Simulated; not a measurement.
# Timings for InAlSbHO: HF and r²SCAN

InAlSbHO (SMILES [In][O][Al][SbH]) has 5 atoms, and is taken here as neutral and with spin multiplicity 3, which need not be its ground state. A run at the r²SCAN-D4/def2-SVP level (89 basis functions) took 6.9 s, on 1 thread of an Arm Neoverse V1. Every run below took under a minute.

Neighbour distances: Al–Sb 2.80 Å, In–O 2.08 Å, Al–O 1.64 Å, Sb–H 1.85 Å. Single points, computed with an electronic-structure code. Settings: unrestricted. Hardware for each run: 1 thread of an Arm Neoverse V1.

| Method | Basis | Energy (hartree) | Wall time | Notes |
| --- | --- | --- | --- | --- |
| r²SCAN-D4 | def2-SVP (89 functions) | −748.65730 | 6.9 s | no search from other starts; core potential |
| HF | STO-3G (69 functions) | −12247.65056 | 12 s |  |

No ratio is drawn from the two times, since the runs differ in settings.

The r²SCAN-D4/def2-SVP run was launched with `dft run input.yaml --threads 1 --pin off --max-ram 2610MiB --events-out events.jsonl --progress --plain --runs-dir runs`.

Times are wall-clock times, each measured once on a host shared with other jobs, which makes it rough. The times of the program are those of a development build of December 2026. Unless noted, its times include a search for a lower state from other starts. Results belong to these settings; their convergence is not shown here.
